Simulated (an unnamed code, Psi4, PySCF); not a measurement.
# The cost of calculations on C4H2O3

C4H2O3 has 9 atoms, and is taken here as neutral and with spin multiplicity 1. A run at the CCSD(T)/def2-TZVPP level (245 basis functions) needed 7.5 s in the unnamed code, on one NVIDIA H100 GPU and 4 threads of an AMD EPYC 7R13 (Zen 3).

Neighbour distances: C–O 1.19 to 1.38 Å, C–C 1.33 to 1.48 Å, C–H 1.08 Å. The geometry need not be a minimum. Single points, computed with the unnamed code.

| Method | Basis | Energy (hartree) | Correlation energy (hartree) | HOMO–LUMO gap (eV) | Wall time | Hardware | Notes |
| --- | --- | --- | --- | --- | --- | --- | --- |
| LDA | def2-TZVPP (245 functions) | −376.47608 | – | – | 1.0 s | 4 threads, AMD EPYC 7R13 (Zen 3) |  |
| PBE-D4 | def2-TZVPP (245 functions) | −379.04771 | – | – | 1.7 s | 4 threads, AMD EPYC 7R13 (Zen 3) |  |
| B97M-V | def2-TZVPP (245 functions) | −379.39462 | – | – | 6.0 s | 4 threads, AMD EPYC 7R13 (Zen 3) |  |
| r²SCAN-D4 | def2-TZVPP (245 functions) | −379.26317 | – | – | 2.9 s | 4 threads, AMD EPYC 7R13 (Zen 3) |  |
| B3LYP-D4 | def2-TZVPP (245 functions) | −379.46316 | – | – | 2.4 s | 4 threads, AMD EPYC 7R13 (Zen 3) |  |
| PBE0-D4 | def2-TZVPP (245 functions) | −379.04123 | – | 5.52 | 2.6 s | 4 threads, AMD EPYC 7R13 (Zen 3) |  |
| ωB97M-V | def2-TZVPP (245 functions) | −379.34767 | – | – | 8.6 s | 4 threads, AMD EPYC 7R13 (Zen 3) |  |
| B2PLYP | def2-TZVPP (245 functions) | −379.18250 | – | – | 7.5 s | 4 threads, AMD EPYC 7R13 (Zen 3) | 7 frozen orbitals |
| MP2 | def2-QZVPP (459 functions) | −378.77515 | −1.37572 | – | 4.6 s | 1 × NVIDIA H100 + 4 threads, AMD EPYC 7R13 (Zen 3) | 7 frozen orbitals |
| RPA@PBE | def2-TZVPP (245 functions) | −379.25531 | −1.95715 | – | 6.0 s | 4 threads, AMD EPYC 7R13 (Zen 3) | 7 frozen orbitals |
| CCSD(T) | def2-TZVPP (245 functions) | −378.73312 | −1.34995 | – | 7.5 s | 1 × NVIDIA H100 + 4 threads, AMD EPYC 7R13 (Zen 3) | 7 frozen orbitals |

On like hardware and at like settings, ωB97M-V/def2-TZVPP took about 5.2 times as long as PBE-D4/def2-TZVPP, B2PLYP/def2-TZVPP about 4.5 times and RPA@PBE/def2-TZVPP about 3.6 times. No ratio to PBE-D4/def2-TZVPP is drawn for MP2/def2-QZVPP or CCSD(T)/def2-TZVPP, since the runs differ in hardware or settings.

Neighbour distances: C–O 1.19 to 1.38 Å, C–C 1.33 to 1.48 Å, C–H 1.08 Å. Single points, run with Psi4 1.11. Settings: 6-31G* (102 functions).

| Method | Energy (hartree) | Correlation energy (hartree) | HOMO–LUMO gap (eV) | Dipole (D) | Notes |
| --- | --- | --- | --- | --- | --- |
| PBE | −378.87469 | – | 2.87 | 3.71 | also forces |
| r²SCAN | −379.09486 | – | 3.31 | 3.95 | also forces |
| HF | −377.22697 | – | 12.93 | 4.76 | also forces |
| PBE0 | −378.87666 | – | 5.49 | 4.04 | also forces |
| DSD-PBEP86 | −378.54978 | – | – | – | 7 frozen orbitals; density fitting for correlation |
| MP2 | −378.22934 | −1.00237 | – | – | 7 frozen orbitals |
| MP3 | −378.23334 | −1.00637 | – | – | 7 frozen orbitals |
| CCSD | −378.24925 | −1.02228 | – | – | 7 frozen orbitals |

MP2 gives 98 % of the correlation energy of CCSD.

Neighbour distances: C–O 1.19 to 1.38 Å, C–C 1.33 to 1.48 Å, C–H 1.08 Å. NMR calculations, computed with PySCF 2.14.0 (with in-house routines). Settings: pcSseg-2 (280 functions); density fitting. Each run used 1 thread of an Arm Neoverse V1.

| Method | Mean C shielding (ppm) | Mean H shielding (ppm) | HOMO–LUMO gap (eV) |
| --- | --- | --- | --- |
| KT3 | 33.2 | 24.90 | 3.16 |
| B97-2 | 26.9 | 24.69 | 5.16 |

The CCSD(T)/def2-TZVPP run was launched with `dft run in.yaml --threads 4 --pin off --events-out ev --progress --plain --max-ram 66560MiB --backend cuda --devices 0, --max-vram 37GiB`.

Times are wall-clock times, each measured once on a host shared with other jobs, which makes it rough. Other jobs may have used the GPU too. The unnamed code was a development build of December 2026, and later builds may differ in speed. Unless noted, its times include a search for a lower state from other starts. Results belong to these settings; their convergence is not shown here.
